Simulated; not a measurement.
# CHAlFN at 8 levels of theory: results, times and hardware

CHAlFN has 5 atoms, and is taken here with a charge of +1 and with spin multiplicity 2. A run at the CCSD(T)/def2-TZVPP level (149 basis functions) took 59 s, on 2 threads of an Arm Neoverse V1.

Neighbour distances include: Al–F 1.63 Å, Al–N 1.81 Å, Al–C 1.82 Å, C–N 1.30 Å. Single points, computed with an electronic-structure code. Settings: unrestricted. Each run used 2 threads of an Arm Neoverse V1.

| Method | Basis | Energy (hartree) | Correlation energy (hartree) | Wall time | Notes |
| --- | --- | --- | --- | --- | --- |
| PBE-D4 | def2-TZVPP (149 functions) | −435.17945 | – | 2.6 s |  |
| r²SCAN-D4 | def2-TZVPP (149 functions) | −435.40146 | – | 6.0 s |  |
| B3LYP-D4 | def2-TZVPP (149 functions) | −435.54089 | – | 2.8 s |  |
| PBE0-D4 | def2-TZVPP (149 functions) | −435.19736 | – | 2.9 s |  |
| ωB97M-V | def2-TZVPP (149 functions) | −435.45171 | – | 9.5 s |  |
| B2PLYP | def2-TZVPP (149 functions) | −435.28112 | – | 4.8 s | 8 frozen orbitals |
| MP2 | def2-QZVPP (271 functions) | −434.76486 | −0.66746 | 15 s | 8 frozen orbitals |
| CCSD(T) | def2-TZVPP (149 functions) | −434.74621 | −0.66474 | 59 s | 8 frozen orbitals |

No ratio to PBE-D4/def2-TZVPP is drawn for the higher levels, because of different settings or searches for a lower state.

The CCSD(T)/def2-TZVPP run was launched with `dft run in.yaml --threads 2 --pin off --events-out ev --progress --plain --max-ram 4352MiB`.

Each time is the wall time of a single run on a shared host, where other jobs can slow it. The times of the program are those of a development build of December 2026. Unless noted, its times include a search for a lower state from other starts. The results hold for the settings shown, and need not be converged.
